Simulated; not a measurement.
# C22H28: results and run times by method

C22H28 has 50 atoms, and is taken here as neutral and with spin multiplicity 1. A run at the PBE0-D4/def2-TZVP level (850 basis functions) took 9.5 s, on one NVIDIA H100 GPU and 2 threads of an AMD EPYC 7R13 (Zen 3), building on an earlier run. Every run below took under ten seconds.

Neighbour distances: C–C 1.54 to 1.55 Å, C–H 1.11 to 1.12 Å. Single points, computed with an electronic-structure code. Settings: def2-TZVP (850 functions); no search from other starts; density fitting; started from an earlier run. Each run used one NVIDIA H100 GPU and 2 threads of an AMD EPYC 7R13 (Zen 3).

| Method | Energy (hartree) | HOMO–LUMO gap (eV) | Dipole (D) | Wall time | Notes |
| --- | --- | --- | --- | --- | --- |
| PBE-D4 | −854.50168 | 5.77 | – | 6.0 s |  |
| r²SCAN-D4 | −855.10669 | 6.50 | – | 8.0 s |  |
| PBE0-D4 | −854.64337 | 7.72 | 0.14 | 9.5 s | also forces |

No ratio to PBE-D4 is drawn for r²SCAN-D4 or PBE0-D4, because of different settings or a start from an earlier run.

The PBE0-D4 run was launched with `dft run in.yaml --threads 2 --pin off --events-out ev --progress --plain --max-ram 32768MiB --backend cuda --devices 0, --max-vram 18GiB`.

Each time is the wall time of a single run on a shared host, where other jobs can slow it. Other jobs may have used the GPU too. The times of the program are those of a development build of December 2026. Results belong to these settings; their convergence is not shown here.
